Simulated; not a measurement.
# The cost of calculations on B2SiH5OCl

B2SiH5OCl (SMILES Cl.[H][Si-]=[O+]BB) has 10 atoms, and is taken here as neutral and with spin multiplicity 1. A run at the r²SCAN-D4/def2-SVP level (103 basis functions) needed 1.3 s, on 2 threads of an Intel Xeon 6975P-C (Granite Rapids).

Neighbour distances include: Si–O 1.63 Å, B–O 1.33 Å, B–B 1.65 Å, Cl–H 1.29 Å. No bond of normal length joins B2SiH4O and HCl, which come within 1.92 Å. Single points, computed with an electronic-structure code. Each one ran with 2 threads of an Intel Xeon 6975P-C (Granite Rapids).

| Method | Basis | Energy (hartree) | HOMO–LUMO gap (eV) | Wall time | Notes |
| --- | --- | --- | --- | --- | --- |
| r²SCAN-D4 | def2-SVP (103 functions) | −877.11740 | 2.70 | 1.3 s | no search from other starts |
| HF | STO-3G (38 functions) | −865.64424 | – | 0.16 s |  |

No cost ratio is given, since the runs differ in settings.

The r²SCAN-D4/def2-SVP run was launched with `dft run input.yaml --threads 2 --pin off --max-ram 4350MiB --events-out events.jsonl --progress --plain --runs-dir runs`.

Times are wall-clock times, each measured once on a host shared with other jobs, which makes it rough. The times of the program are those of a development build of December 2026. Unless noted, its times include a search for a lower state from other starts. The results hold for the settings shown, and need not be converged.
